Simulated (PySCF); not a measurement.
# What CAM-B3LYP and PBE0 cost for C5H10OSSi

C5H10OSSi (SMILES CO[SiH2]SC1=CCC1) has 18 atoms, and is taken here as neutral and with spin multiplicity 1. An NMR calculation at the PBE0/pcSseg-1 level (200 basis functions) finished in 34 s in PySCF, on 1 thread of an AMD EPYC 9R14 (Zen 4).

Neighbour distances include: Si–S 2.13 Å, Si–O 1.61 Å, C–S 1.74 Å, C–O 1.39 Å. NMR calculations with field gradients, run with PySCF 2.14.0 (with in-house routines). Settings: pcSseg-1 (200 functions); density fitting. Hardware for each run: 1 thread of an AMD EPYC 9R14 (Zen 4).
- CAM-B3LYP: 35 s; mean C shielding 103.5 ppm, mean H shielding 27.95 ppm, HOMO–LUMO gap 8.60 eV
- PBE0 (also fields on a grid): 34 s; mean C shielding 106.5 ppm, mean H shielding 27.83 ppm, HOMO–LUMO gap 6.30 eV

No cost ratio is given, since the runs differ in settings.

Each time is the wall time of a single run on a host shared with other jobs, which makes it rough. The results hold for the settings shown, and need not be converged.
